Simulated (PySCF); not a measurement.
# The cost of calculations on GeH2F4

GeH2F4 (SMILES F.F.[F][Ge][F]) has 7 atoms, and is taken here as neutral and with spin multiplicity 1. An NMR calculation at the PBE0/pcSseg-2 level (235 basis functions) finished in 35 s in PySCF, on 1 thread of an Arm Neoverse V1. Every run below took under a minute.

Neighbour distances: Ge–F 1.76 to 1.86 Å, F–H 0.97 Å. No bond of normal length joins GeF2, HF and HF, which come within 1.47 Å. TDDFT calculation with polarisability, run with PySCF 2.14.0 (with in-house routines). Settings: def2-SVPD (146 functions); density fitting. CAM-B3LYP (6 singlets and 2 triplets) took 23 s on 1 thread of an Arm Neoverse V1. Result: lowest singlet excitation 6.52 eV, HOMO–LUMO gap 9.70 eV.

The geometry is the same as above. NMR calculation with field gradients, run with PySCF 2.14.0 (with in-house routines). Settings: pcSseg-2 (235 functions); density fitting. PBE0 took 35 s on 1 thread of an Arm Neoverse V1. Result: mean H shielding 20.02 ppm, HOMO–LUMO gap 7.27 eV.

Each time is the wall time of a single run on a shared host, where other jobs can slow it. Results belong to these settings; their convergence is not shown here.
